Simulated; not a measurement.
# What LDA and CCSD(T) cost for CH3F2GaO

CH3F2GaO has 8 atoms, and is taken here as neutral and with spin multiplicity 1. A run at the CCSD(T)/def2-TZVPP level (214 basis functions) took 1.8 min, on 4 threads of an Arm Neoverse V2. Every run below took under five minutes.

Neighbour distances include: Ga–F 2.23 Å, Ga–O 1.89 Å, C–F 1.35 to 1.47 Å, C–O 1.30 Å. Single points, computed with an electronic-structure code. Each run used 4 threads of an Arm Neoverse V2.

| Method | Basis | Energy (hartree) | Correlation energy (hartree) | HOMO–LUMO gap (eV) | Dipole (D) | Wall time | Notes |
| --- | --- | --- | --- | --- | --- | --- | --- |
| LDA | def2-TZVPP (214 functions) | −2234.64872 | – | 5.01 | – | 0.85 s |  |
| BLYP-D4 | def2-TZVPP (214 functions) | −2239.87382 | – | 5.13 | – | 1.4 s |  |
| B97M-V | def2-TZVPP (214 functions) | −2239.37592 | – | 5.74 | – | 6.0 s |  |
| r²SCAN-D4 | def2-TZVPP (214 functions) | −2239.69006 | – | 5.88 | 1.36 | 3.5 s | also forces |
| BHLYP-D4 | def2-TZVPP (214 functions) | −2239.68184 | – | 9.61 | – | 2.1 s |  |
| HSE06-D4 | def2-TZVPP (214 functions) | −2239.25610 | – | 6.71 | – | 2.4 s |  |
| PBE0-D4 | def2-TZVPP (214 functions) | −2239.27035 | – | 7.49 | – | 1.9 s |  |
| PBE-QIDH | def2-TZVPP (214 functions) | −2238.89103 | – | – | – | 3.6 s | 13 frozen orbitals |
| MP2 | def2-QZVPP (407 functions) | −2238.27294 | −1.45163 | – | – | 13 s | 13 frozen orbitals |
| RPA@PBE | def2-TZVPP (214 functions) | −2238.40237 | −1.72404 | – | – | 4.1 s | 13 frozen orbitals |
| CCSD(T) | def2-TZVPP (214 functions) | −2237.94170 | −1.17496 | – | – | 1.8 min | 13 frozen orbitals |

With matching settings and hardware, PBE-QIDH/def2-TZVPP took about 2.6 times as long as BLYP-D4/def2-TZVPP, RPA@PBE/def2-TZVPP about 3.0 times and CCSD(T)/def2-TZVPP about 79 times. No ratio to BLYP-D4/def2-TZVPP is drawn for r²SCAN-D4/def2-TZVPP or MP2/def2-QZVPP, since the runs differ in settings.

The CCSD(T)/def2-TZVPP run was launched with `dft run in.yaml --threads 4 --pin off --events-out ev --progress --plain --max-ram 10444MiB`.

Times are wall-clock times, each measured once on a host shared with other jobs, which makes it rough. The program was a development build of December 2026, and later builds may differ in speed. Unless noted, its times include a search for a lower state from other starts. Results belong to these settings; their convergence is not shown here.
